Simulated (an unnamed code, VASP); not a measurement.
# Pb8Te4Se4: results and run times by method

The system is an interface cell of composition Pb8Te4Se4. A run at the HSE06 level (16 atoms, 4×4×1 k mesh) needed 1.8 min in the unnamed code, on 4 threads of an Intel Xeon 6975P-C (Granite Rapids).

Cell: 16 atoms, edges of 4.646, 4.646 and 25.374 Å, angles of 90°. Single points with fields on a grid, run with the unnamed code. Settings: no spin polarisation. Hardware for each run: 4 threads of an Intel Xeon 6975P-C (Granite Rapids).

| Method | Basis | k mesh | Gap (eV) | Largest force (eV/Å) | Wall time | Notes |
| --- | --- | --- | --- | --- | --- | --- |
| r²SCAN | PAW (an earlier set), 500 eV | 6×6×1 | 0.82 | 0.020 | 19 s | also forces |
| HSE06 | PAW (an earlier set), 420 eV | 4×4×1 | 0.98 | – | 1.8 min |  |

No cost ratio is given, since the runs differ in settings.

The cell is the same as above. Single points with forces and stress, run with VASP 6.6.1. Settings: a 6×6×1 k mesh; no spin polarisation. Each run used 1 MPI rank on an Intel Xeon.

| Method | Basis | Gap (eV) | Largest force (eV/Å) | Notes |
| --- | --- | --- | --- | --- |
| PBE | PAW (Pb_d, Se, Te), 400 eV | 0.56 | 0.009 | also fields on a grid |
| r²SCAN | PAW (Pb_d, Se, Te), 440 eV | 0.81 | 0.020 |  |

r²SCAN includes a first step with PBE.

The HSE06 run was launched with `dft run input.yaml --threads 4 --pin off --max-ram 10240MiB --backend cpu --events-out ev --progress --plain --runs-dir out`.

Times are wall-clock times, each measured once on a shared host, where other jobs can slow it. The times of the unnamed code are those of a development build of December 2026. Gaps lie between the cell's highest filled and lowest empty level on the k mesh. Results belong to these settings; their convergence is not shown here.
